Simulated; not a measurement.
# LiZn32Se32: results and run times by method

The system is a supercell of composition LiZn32Se32 with a charge of +1 per cell. A run at the HSE06 level (65 atoms, 1×1×1 shifted k mesh) finished in 63 s, on one NVIDIA GB300 GPU and 8 threads of an Arm Neoverse V2.

Cell: 65 atoms, edges of 11.267 Å, angles of 90°, 22.00 Å³ per atom. Single point with forces, populations and analysis of states, run with an electronic-structure code. Settings: plane waves to 420 eV with PAW; a 1×1×1 shifted k mesh; no spin polarisation; symmetry off. HSE06 took 63 s on one NVIDIA GB300 GPU and 8 threads of an Arm Neoverse V2. Result: gap 3.61 eV, largest force 0.106 eV/Å.

Starting cell: 65 atoms, edges of 11.267 Å, angles of 90°, 22.00 Å³ per atom. Its atoms' positions may differ from those above. Relaxation of the atoms, run with an electronic-structure code. Further output: populations. Settings: plane waves to 420 eV with PAW; a 1×1×1 shifted k mesh; no spin polarisation; symmetry off. PBEsol took 6.5 s on one NVIDIA GB300 GPU and 8 threads of an Arm Neoverse V2. Result: gap 2.40 eV.

The HSE06 run was launched with `dft run in.yaml --threads 8 --pin off --max-ram 118750MiB --runs-dir r --events-out ev --progress --plain --backend cuda --devices 0,`.

Each time is the wall time of a single run on a shared host, where other jobs can slow it. Other jobs may have used the GPU too. The times of the program are those of a development build of December 2026. Gaps lie between the cell's highest filled and lowest empty level on the k mesh. The results hold for the settings shown, and need not be converged.
